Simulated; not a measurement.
# The cost of calculations on Ag2F

Ag2F has 3 atoms, and is taken here with a charge of −1 and with spin multiplicity 1. A run at the PBE0-D4/def2-TZVPD level (120 basis functions) took 1.1 s, on 4 threads of an Arm Neoverse V1. Every run below took under ten seconds.

Neighbour distances: Ag–Ag 2.72 Å, Ag–F 2.22 Å. Single points, computed with an electronic-structure code. Settings: def2-TZVPD (120 functions); core potential. Hardware for each run: 4 threads of an Arm Neoverse V1.
- PBE-D4 (no search from other starts; started from an earlier run): 0.85 s; energy −393.87825 hartree, HOMO–LUMO gap 0.90 eV
- r²SCAN-D4 (no search from other starts; started from an earlier run): 2.1 s; energy −393.99337 hartree, HOMO–LUMO gap 1.00 eV
- PBE0-D4: 1.1 s; energy −393.82324 hartree, HOMO–LUMO gap 1.96 eV

No ratio to PBE-D4 is drawn for r²SCAN-D4 or PBE0-D4, because of different settings or a start from an earlier run. The highest filled level lies above zero in at least one run, where the extra charge is then held only by the finite basis.

The PBE0-D4 run was launched with `dft run in.yaml --threads 4 --pin off --events-out ev --progress --plain --max-ram 3916MiB`.

Each time is the wall time of a single run on a host shared with other jobs, which makes it rough. The times of the program are those of a development build of December 2026. Unless noted, its times include a search for a lower state from other starts. Results belong to these settings; their convergence is not shown here.
